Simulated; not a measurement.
The cost of calculations on CH3AlMgO

CH3AlMgO has 7 atoms, and is taken here as neutral and with spin multiplicity 1. A run at the r²SCAN-D4/def2-SVP level (79 basis functions) needed 2.6 s, on 1 thread of an Arm Neoverse V1. Every run below took under ten seconds.

Neighbour distances include: Mg–Al 2.76 Å, Al–O 1.58 Å, Al–C 1.94 Å, Mg–C 2.14 Å. Single points, run with an electronic-structure code. Each one ran with 1 thread of an Arm Neoverse V1.

Method     Basis                    Energy (hartree)  Wall time  Notes
r²SCAN-D4  def2-SVP (79 functions)  −557.24891        2.6 s      no search from other starts
HF         STO-3G (31 functions)    −549.00147        0.16 s

No ratio is drawn from the two times, since the runs differ in settings.

The r²SCAN-D4/def2-SVP run was launched with:
    dft run input.yaml --threads 1 --pin off --max-ram 2610MiB --events-out events.jsonl --progress --plain --runs-dir runs

Times are wall-clock times, each measured once on a shared host, where other jobs can slow it. The times of the program are those of a development build of December 2026. Unless noted, its times include a search for a lower state from other starts. The results hold for the settings shown, and need not be converged.
